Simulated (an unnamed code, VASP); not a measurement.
What r²SCAN cost for InGa2N3

The system is a crystal of composition InGa2N3. A relaxation of cell and atoms at the r²SCAN+rVV10 level (6 atoms, 10×10×10 k mesh) finished in 2.7 min in the unnamed code, on 2 threads of an Arm Neoverse V1.

Starting cell: 6 atoms, space group Immm, edges of 5.369 Å, angles of 146.7°, 131.5° and 60.1°, 10.51 Å³ per atom. Relaxation of cell and atoms, run with the unnamed code. Further output: fields on a grid. Settings: plane waves to 500 eV with PAW; a 10×10×10 k mesh; no spin polarisation. r²SCAN+rVV10 took 2.7 min on 2 threads of an Arm Neoverse V1. Result: relaxed volume 10.45 Å³/atom, gap 1.13 eV.

The cell is the same as at the start above. Single point with forces and stress, run with VASP 6.6.1. Settings: plane waves to 520 eV with PAW (Ga_d, In_d, N); an 8×8×8 k mesh; no spin polarisation; PBEsol with 1 MPI rank on an Intel Xeon Platinum 8259CL (Cascade Lake). Result: gap 0.49 eV, pressure 0.4 GPa, largest force 0.007 eV/Å.

The r²SCAN+rVV10 run was launched with:
    dft run input.yaml --threads 2 --pin off --max-ram 2211MiB --backend cpu --events-out ev --progress --plain --runs-dir out

Each time is the wall time of a single run on a host shared with other jobs, which makes it rough. The times of the unnamed code are those of a development build of December 2026. Gaps are read on the k mesh, which can miss the band edges. The results hold for the settings shown, and need not be converged.
